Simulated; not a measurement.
# Timings for GaHSeF2: PBE, CCSD(T) and more

GaHSeF2 has 5 atoms, and is taken here with a charge of +1 and with spin multiplicity 2. A run at the CCSD(T)/def2-TZVPP level (172 basis functions) took 10 s, on one NVIDIA H100 GPU and 2 threads of an AMD EPYC 7R13 (Zen 3). Every run below took under a minute.

Neighbour distances: Ga–Se 2.29 Å, Ga–F 1.74 Å, Se–H 1.47 Å. Single points, computed with an electronic-structure code. Settings: unrestricted.

| Method | Basis | Energy (hartree) | Correlation energy (hartree) | Wall time | Hardware | Notes |
| --- | --- | --- | --- | --- | --- | --- |
| PBE-D4 | def2-TZVPP (172 functions) | −4525.69706 | – | 13 s | 2 threads, AMD EPYC 7R13 (Zen 3) |  |
| r²SCAN-D4 | def2-TZVPP (172 functions) | −4526.43069 | – | 16 s | 2 threads, AMD EPYC 7R13 (Zen 3) |  |
| B3LYP-D4 | def2-TZVPP (172 functions) | −4526.61741 | – | 10 s | 2 threads, AMD EPYC 7R13 (Zen 3) |  |
| PBE0-D4 | def2-TZVPP (172 functions) | −4525.80453 | – | 9.0 s | 2 threads, AMD EPYC 7R13 (Zen 3) |  |
| ωB97M-V | def2-TZVPP (172 functions) | −4526.24424 | – | 20 s | 2 threads, AMD EPYC 7R13 (Zen 3) |  |
| B2PLYP | def2-TZVPP (172 functions) | −4525.68694 | – | 20 s | 2 threads, AMD EPYC 7R13 (Zen 3) | 20 frozen orbitals |
| MP2 | def2-QZVPP (322 functions) | −4524.07378 | −1.54867 | 8.5 s | 1 × NVIDIA H100 + 2 threads, AMD EPYC 7R13 (Zen 3) | 20 frozen orbitals |
| CCSD(T) | def2-TZVPP (172 functions) | −4523.41604 | −0.98914 | 10 s | 1 × NVIDIA H100 + 2 threads, AMD EPYC 7R13 (Zen 3) | 20 frozen orbitals |

No ratio to PBE-D4/def2-TZVPP is drawn for the higher levels, because of different hardware or settings or searches for a lower state.

The CCSD(T)/def2-TZVPP run was launched with `dft run in.yaml --threads 2 --pin off --events-out ev --progress --plain --max-ram 32768MiB --backend cuda --devices 0, --max-vram 18GiB`.

Each time is the wall time of a single run on a shared host, where other jobs can slow it. Other jobs may have used the GPU too. The times of the program are those of a development build of December 2026. Unless noted, its times include a search for a lower state from other starts. Results belong to these settings; their convergence is not shown here.
